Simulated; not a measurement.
# In5 at 3 levels of theory: results, times and hardware

In5 has 5 atoms, and is taken here with a charge of −1 and with spin multiplicity 3, which need not be its ground state. A run at the PBE0-D4/def2-TZVPD level (280 basis functions) took 58 s, on 4 threads of an Arm Neoverse V2. Every run below took under five minutes.

Neighbour distances: In–In 2.88 to 2.95 Å. Single points, computed with an electronic-structure code. Settings: def2-TZVPD (280 functions); unrestricted; no search from other starts; core potential. Each run used 4 threads of an Arm Neoverse V2.
- PBE-D4 (started from an earlier run): 24 s; energy −950.90114 hartree
- r²SCAN-D4 (started from an earlier run): 64 s; energy −951.21518 hartree
- PBE0-D4: 58 s; energy −950.86802 hartree

No ratio to PBE-D4 is drawn for r²SCAN-D4 or PBE0-D4, because of different settings or a start from an earlier run. The highest filled level lies above zero in at least one run, where the extra charge is then held only by the finite basis.

The PBE0-D4 run was launched with `dft run in.yaml --threads 4 --pin off --events-out ev --progress --plain --max-ram 4787MiB`.

Each time is the wall time of a single run on a host shared with other jobs, which makes it rough. The program was a development build of December 2026, and later builds may differ in speed. Results belong to these settings; their convergence is not shown here.
